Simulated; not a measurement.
# What B97 and PBE-QIDH cost for CH8BGaSi

CH8BGaSi has 12 atoms, and is taken here with a charge of +1 and with spin multiplicity 2. A run at the PBE-QIDH/def2-TZVP level (195 basis functions) needed 52 s, on 4 threads of an Intel Xeon 6975P-C (Granite Rapids). Every run below took under a minute.

Neighbour distances include: Ga–C 2.04 Å, Ga–B 2.54 Å, B–Si 2.02 Å, B–C 1.50 Å. Single point, computed with an electronic-structure code. Settings: cc-pVTZ-DK (249 functions); unrestricted; density fitting. B97 took 14 s on 4 threads of an Intel Xeon 6975P-C (Granite Rapids). Result: energy −2301.25299 hartree.

Another geometry was used too. Neighbour distances include: Ga–C 1.98 Å, Ga–B 2.48 Å, B–Si 1.96 Å, B–C 1.50 Å. The geometry need not be a minimum. Single point with forces, run with an electronic-structure code. Settings: def2-TZVP (195 functions); unrestricted. PBE-QIDH (16 frozen orbitals) took 52 s on 4 threads of an Intel Xeon 6975P-C (Granite Rapids). Result: energy −2280.80703 hartree.

The PBE-QIDH/def2-TZVP run was launched with `dft run in.yaml --threads 4 --pin off --events-out ev --progress --plain --max-ram 10444MiB`.

Times are wall-clock times, each measured once on a shared host, where other jobs can slow it. The program was a development build of December 2026, and later builds may differ in speed. Unless noted, its times include a search for a lower state from other starts. Results belong to these settings; their convergence is not shown here.
